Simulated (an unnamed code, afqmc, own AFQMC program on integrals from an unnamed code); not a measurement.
# CHf at 13 levels of theory: results, times and hardware

CHf has 2 atoms, and is taken here with a charge of +1 and with spin multiplicity 6, which need not be its ground state. A run at the CCSDT(Q)/def2-TZVP level (71 basis functions) finished in 14 s in the unnamed code, on one NVIDIA H100 GPU and 1 thread of an AMD EPYC 7R13 (Zen 3).

Neighbour distances: Hf–C 2.08 Å. Single points, run with the unnamed code. Settings: unrestricted; core potential.

| Method | Basis | Energy (hartree) | Correlation energy (hartree) | Wall time | Hardware | Notes |
| --- | --- | --- | --- | --- | --- | --- |
| LDA | def2-SVP (46 functions) | −85.02787 | – | 1.8 s | 1 thread, Arm Neoverse V1 |  |
| PBE | def2-SVP (46 functions) | −85.49823 | – | 4.2 s | 1 thread, Arm Neoverse V1 |  |
| r²SCAN | def2-SVP (46 functions) | −85.53958 | – | 9.0 s | 1 thread, Arm Neoverse V1 |  |
| HF | def2-SVP (46 functions) | −84.88275 | – | 0.60 s | 1 thread, Arm Neoverse V1 |  |
| B3LYP | def2-SVP (46 functions) | −85.54405 | – | 2.4 s | 1 thread, Arm Neoverse V1 |  |
| PBE0 | def2-SVP (46 functions) | −85.47237 | – | 2.4 s | 1 thread, Arm Neoverse V1 |  |
| ωB97M-V | def2-SVP (46 functions) | −85.43312 | – | 15 s | 1 thread, Arm Neoverse V1 |  |
| B2PLYP | def2-SVP (46 functions) | −85.31762 | – | 2.9 s | 1 thread, Arm Neoverse V1 | 5 frozen orbitals |
| MP2 | def2-SVPD (55 functions) | −84.97601 | −0.08983 | 1.1 s | 1 thread, Arm Neoverse V1 | 5 frozen orbitals |
| RPA@PBE | def2-SVP (46 functions) | −85.07521 | −0.21746 | 6.0 s | 1 thread, Arm Neoverse V1 | 5 frozen orbitals |
| CCSD(T) | def2-SVP (46 functions) | −84.99205 | −0.10930 | 4.2 s | 1 thread, Arm Neoverse V1 | 5 frozen orbitals |
| CCSD(T) | def2-QZVPP (138 functions) | −85.08452 | −0.14131 | 6.5 s | 1 × NVIDIA H100 + 2 threads, AMD EPYC 7R13 (Zen 3) | 5 frozen orbitals |
| CCSDT(Q) | def2-SVP (46 functions) | −84.99322 | −0.11047 | 17 s | 1 thread, Arm Neoverse V1 | 5 frozen orbitals |

No ratio to PBE/def2-SVP is drawn for the higher levels, because of different hardware or settings or searches for a lower state. CCSDT(Q)/def2-SVP lies 1.17 millihartree below CCSD(T)/def2-SVP.

Another geometry was used too. Neighbour distances: Hf–C 2.09 Å. Single points, computed with afqmc (an in-house AFQMC program). Settings: unrestricted; 7 correlated electrons; integrals made beforehand.

| Method | Basis | Energy (hartree) | Hardware | Notes |
| --- | --- | --- | --- | --- |
| AFQMC/HF | def2-SVP (46 functions) | −84.99268 | 1 thread, Arm Neoverse V2 | phaseless, with the HF trial state; statistical error 1.34 millihartree |
| AFQMC/HF | def2-TZVP (71 functions) | −85.06835 | 1 × NVIDIA H100 + 2 threads, AMD EPYC 7R13 (Zen 3) | phaseless, with the HF trial state; statistical error 0.72 millihartree |

The geometry is the same as just above. Single points, computed with the unnamed code. Settings: unrestricted; core potential.

| Method | Basis | Energy (hartree) | Correlation energy (hartree) | Wall time | Hardware | Notes |
| --- | --- | --- | --- | --- | --- | --- |
| PBE | def2-SVP (46 functions) | −85.49835 | – | 4.3 s | 1 thread, AMD EPYC 7R13 (Zen 3) |  |
| CCSDT(Q) | def2-TZVP (71 functions) | −85.07208 | −0.13307 | 14 s | 1 × NVIDIA H100 + 1 thread, AMD EPYC 7R13 (Zen 3) | 5 frozen orbitals |

No ratio is drawn from the two times, since the runs differ in hardware and settings. A busy host probably lengthened the run of PBE/def2-SVP.

The CCSDT(Q)/def2-TZVP run was launched with `dft run in.yaml --threads 1 --pin off --events-out ev --progress --plain --max-ram 16896MiB --backend cuda --devices 0, --max-vram 18GiB`.

Times are wall-clock times, each measured once on a shared host, where other jobs can slow it. Other jobs may have used the GPU too. The unnamed code was a development build of December 2026, and later builds may differ in speed. Unless noted, its times include a search for a lower state from other starts. Results belong to these settings; their convergence is not shown here.
